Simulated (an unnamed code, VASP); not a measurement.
The cost of calculations on Ga4Al11As15

The system is an interface cell of composition Ga4Al11As15. A run at the HSE06+SOC level (30 atoms, 4×4×1 k mesh) finished in 1.8 min in the unnamed code, on one NVIDIA GB200 GPU and 8 threads of an Arm Neoverse V2.

Cell: 30 atoms, edges of 4.002, 4.002 and 49.124 Å, angles of 90°, 90° and 120°. Single point with forces, populations and analysis of states, run with the unnamed code. Settings: plane waves to 420 eV with fully relativistic PAW; a 4×4×1 k mesh; noncollinear spin. HSE06+SOC took 1.8 min on one NVIDIA GB200 GPU and 8 threads of an Arm Neoverse V2. Result: gap 1.62 eV, largest force 0.070 eV/Å.

The cell is the same as above. Single point with forces and stress, run with VASP 6.6.1. Settings: plane waves to 400 eV with PAW (Al, As, Ga_d); a 6×6×1 k mesh; no spin polarisation; PBEsol. Result: gap 0.99 eV, largest force 0.011 eV/Å.

The HSE06+SOC run was launched with:
    dft run in.yaml --threads 8 --pin off --max-ram 118750MiB --runs-dir r --events-out ev --progress --plain --backend cuda --devices 0, --max-vram 170GiB

Each time is the wall time of a single run on a shared host, where other jobs can slow it. Other jobs may have used the GPU too. The unnamed code was a development build of December 2026, and later builds may differ in speed. With spin, its times can include a search for a lower state. Gaps lie between the cell's highest filled and lowest empty level on the k mesh. Results belong to these settings; their convergence is not shown here.
